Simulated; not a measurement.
# What r²SCAN and CCSD(T) cost for SnSiNH7F

SnSiNH7F (SMILES F[SiH2][NH2+][SnH3]) has 11 atoms, and is taken here with a charge of +1 and with spin multiplicity 1. A run at the CCSD(T)/def2-SVP level (107 basis functions) finished in 16 s, on 2 threads of an Arm Neoverse V1. Every run below took under a minute.

Neighbour distances include: Sn–N 2.27 Å, Si–F 1.62 Å, Si–N 1.84 Å, Sn–H 1.69 to 1.70 Å. Single points, computed with an electronic-structure code. Settings: core potential. Each run used 2 threads of an Arm Neoverse V1.
- PBE0 (def2-TZVPD, 239 functions; also forces): 12 s; energy −662.22046 hartree, HOMO–LUMO gap 8.31 eV
- MP2 (def2-TZVPP, 252 functions; 11 frozen orbitals): 8.1 s; energy −661.10351 hartree, correlation energy −0.91614 hartree
- CCSD(T) (def2-SVP, 107 functions; 11 frozen orbitals): 16 s; energy −660.50759 hartree, correlation energy −0.63508 hartree

No ratio to PBE0/def2-TZVPD is drawn for MP2/def2-TZVPP or CCSD(T)/def2-SVP, since the runs differ in settings.

Another geometry was used too. Neighbour distances include: Sn–N 2.29 Å, Si–F 1.59 Å, Si–N 1.84 Å, Sn–H 1.66 to 1.67 Å. Single point, run with an electronic-structure code. Settings: def2-SVP (107 functions); no search from other starts; core potential. r²SCAN-D4 took 2.5 s on 2 threads of an Arm Neoverse V1. Result: energy −662.16656 hartree.

The CCSD(T)/def2-SVP run was launched with `dft run input.yaml --threads 2 --pin off --max-ram 4350MiB --events-out events.jsonl --progress --plain --runs-dir runs`.

Times are wall-clock times, each measured once on a shared host, where other jobs can slow it. The program was a development build of December 2026, and later builds may differ in speed. Unless noted, its times include a search for a lower state from other starts. Results belong to these settings; their convergence is not shown here.
